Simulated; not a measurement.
# The cost of calculations on Cd26InTe27

The system is a supercell of composition Cd26InTe27 with a charge of −1 per cell. A run at the HSE06 level (54 atoms, 1×1×1 shifted k mesh) finished in 3.3 min, on one NVIDIA H100 GPU and 2 threads of an AMD EPYC 7R13 (Zen 3), building on an earlier run.

Cell: 54 atoms, edges of 13.908 Å, angles of 60°, 35.23 Å³ per atom. Single points with forces, computed with an electronic-structure code. Settings: spin-polarised; total moment held. Each run used one NVIDIA H100 GPU and 2 threads of an AMD EPYC 7R13 (Zen 3).

| Method | Basis | k mesh | Gap (eV) | Largest force (eV/Å) | Net moment (μB) | Wall time | Notes |
| --- | --- | --- | --- | --- | --- | --- | --- |
| PBE | PAW (an earlier set), 420 eV | 2×2×2 shifted | none | 0.134 | 2.00 | 90 s | started from an earlier run; also populations, field gradients and analysis of states |
| r²SCAN | PAW (an earlier set), 500 eV | 2×2×2 shifted | none | 0.155 | 2.00 | 34 s |  |
| HSE06 | PAW (an earlier set), 420 eV | 1×1×1 shifted | – | 0.048 | – | 3.3 min | started from an earlier run; also populations, field gradients and analysis of states |

No ratio to PBE is drawn for r²SCAN or HSE06, since the runs differ in settings. At one k point in this cell, the results of HSE06 may be off.

Each time is the wall time of a single run on a host shared with other jobs, which makes it rough. Other jobs may have used the GPU too. The times of the program are those of a development build of December 2026. With spin, its times can include a search for a lower state. Results belong to these settings; their convergence is not shown here.
